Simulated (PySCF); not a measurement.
Timings for C3H5BrO2: revPBE, PBE0 and more

C3H5BrO2 (SMILES O=C(O)CCBr) has 11 atoms, and is taken here as neutral and with spin multiplicity 1. An NMR calculation at the PBE0/pcSseg-1 level (151 basis functions) needed 18 s in PySCF, on 1 thread of an AMD EPYC 7B13 (Zen 3). Every run below took under five minutes.

Neighbour distances include: C–Br 1.95 Å, C–O 1.20 to 1.33 Å, C–C 1.51 to 1.52 Å, O–H 0.97 Å. NMR calculations, computed with PySCF 2.14.0 (with in-house routines). Settings: density fitting. Hardware for each run: 1 thread of an AMD EPYC 7B13 (Zen 3).

Method  Basis                         Mean C shielding (ppm)  Mean H shielding (ppm)  HOMO–LUMO gap (eV)  Wall time  Notes
revPBE  6-311G** (164 functions)      104.3                   28.44                   5.51                27 s       also field gradients
HSE06   ANO-RCC-VDZP (122 functions)  106.5                   27.82                   7.16                69 s
PBE0    pcSseg-1 (151 functions)      101.9                   27.88                   8.02                18 s       also field gradients and fields on a grid

No ratio to revPBE/6-311G** is drawn for HSE06/ANO-RCC-VDZP or PBE0/pcSseg-1, since the runs differ in settings.

Each time is the wall time of a single run on a shared host, where other jobs can slow it. Results belong to these settings; their convergence is not shown here.
